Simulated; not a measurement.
# Os3: results and run times by method

Os3 has 3 atoms, and is taken here with a charge of +1 and with spin multiplicity 2. A run at the RPA@PBE/def2-TZVP level (120 basis functions) took 7.0 s, on 4 threads of an Arm Neoverse V1, building on an earlier run. Every run below took under a minute.

Neighbour distances: Os–Os 2.25 to 2.61 Å. Single points, computed with an electronic-structure code. Settings: def2-TZVP (120 functions); unrestricted; no search from other starts; core potential; started from an earlier run. Each run used 4 threads of an Arm Neoverse V1.

| Method | Energy (hartree) | Correlation energy (hartree) | Wall time | Notes |
| --- | --- | --- | --- | --- |
| PBE-D4 | −271.84149 | – | 7.0 s |  |
| B97M-V | −271.61525 | – | 35 s |  |
| r²SCAN-D4 | −271.81006 | – | 21 s |  |
| HSE06-D4 | −271.62579 | – | 9.5 s |  |
| LC-ωPBE | −271.62392 | – | 12 s |  |
| r²SCAN0-D4 | −271.59024 | – | 25 s |  |
| B2PLYP | −271.15839 | – | 14 s | no frozen orbitals |
| RPA@PBE | −270.74300 | −1.74789 | 7.0 s | no frozen orbitals |

No ratio to PBE-D4 is drawn for the higher levels, because of a start from an earlier run. ⟨S²⟩ of the unrestricted determinant reaches 4.03, against 0.75 for a pure spin state.

The RPA@PBE run was launched with `dft run in.yaml --threads 4 --pin off --events-out ev --progress --plain --max-ram 3916MiB`.

Each time is the wall time of a single run on a shared host, where other jobs can slow it. The program was a development build of December 2026, and later builds may differ in speed. Results belong to these settings; their convergence is not shown here.
